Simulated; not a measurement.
# K6S3 at 2 levels of theory: results, times and hardware

K6S3 has 9 atoms, and is taken here as neutral and with spin multiplicity 3, which need not be its ground state. A run at the PBE0-D4/def2-TZVP level (309 basis functions) took 2.8 min, on 4 threads of an Arm Neoverse N1. Every run below took under five minutes.

Neighbour distances: K–K 3.82 to 4.56 Å, K–S 2.93 to 3.18 Å, S–S 2.22 Å. Single points, run with an electronic-structure code. Settings: def2-TZVP (309 functions); unrestricted; no search from other starts. Hardware for each run: 4 threads of an Arm Neoverse N1.
- PBE-D4 (started from an earlier run): 56 s; energy −4792.61895 hartree
- PBE0-D4: 2.8 min; energy −4792.99746 hartree

No cost ratio is given, since the runs differ in settings.

The PBE0-D4 run was launched with `dft run in.yaml --threads 4 --pin off --events-out ev --progress --plain --max-ram 8704MiB`.

Each time is the wall time of a single run on a shared host, where other jobs can slow it. The times of the program are those of a development build of December 2026. Results belong to these settings; their convergence is not shown here.
